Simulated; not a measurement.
# AlN2H2 at 2 levels of theory: results, times and hardware

AlN2H2 (SMILES [N]1=[NH+][AlH]1) has 5 atoms, and is taken here with a charge of +1 and with spin multiplicity 1. A run at the r²SCAN-D4/def2-SVP level (56 basis functions) took 1.5 s, on 1 thread of an Arm Neoverse V1. Every run below took under ten seconds.

Neighbour distances: Al–N 1.84 to 1.96 Å, N–N 1.26 Å, Al–H 1.51 Å, N–H 1.04 Å. Single points, computed with an electronic-structure code. Each one ran with 1 thread of an Arm Neoverse V1.
- r²SCAN-D4 (def2-SVP, 56 functions; no search from other starts): 1.5 s; energy −352.53218 hartree
- HF (STO-3G, 21 functions): 0.10 s; energy −347.43894 hartree

No ratio is drawn from the two times, since the runs differ in settings.

The r²SCAN-D4/def2-SVP run was launched with `dft run input.yaml --threads 1 --pin off --max-ram 2610MiB --events-out events.jsonl --progress --plain --runs-dir runs`.

Times are wall-clock times, each measured once on a host shared with other jobs, which makes it rough. The times of the program are those of a development build of December 2026. Unless noted, its times include a search for a lower state from other starts. Results belong to these settings; their convergence is not shown here.
